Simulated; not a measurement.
# Hg5H18Se5: results and run times by method

Hg5H18Se5 has 28 atoms, and is taken here as neutral and with spin multiplicity 3, which need not be its ground state. A run at the PBE0-D4/def2-TZVP level (563 basis functions) finished in 22 s, on one NVIDIA H100 GPU and 2 threads of an AMD EPYC 7R13 (Zen 3).

Neighbour distances: Hg–Se 2.52 Å, Hg–H 1.64 to 1.66 Å, Se–H 1.47 to 1.48 Å. No bond of normal length joins its 9 pieces, which come within 3.06 Å. Single points, run with an electronic-structure code. Settings: def2-TZVP (563 functions); unrestricted; no search from other starts; density fitting; core potential. Each run used one NVIDIA H100 GPU and 2 threads of an AMD EPYC 7R13 (Zen 3).
- PBE-D4 (started from an earlier run): 13 s; energy −12784.14692 hartree
- PBE0-D4: 22 s; energy −12784.33366 hartree

No ratio is drawn from the two times, since the runs differ in settings.

The PBE0-D4 run was launched with `dft run in.yaml --threads 2 --pin off --events-out ev --progress --plain --max-ram 32768MiB --backend cuda --devices 0, --max-vram 18GiB`.

Each time is the wall time of a single run on a shared host, where other jobs can slow it. Other jobs may have used the GPU too. The program was a development build of December 2026, and later builds may differ in speed. The results hold for the settings shown, and need not be converged.
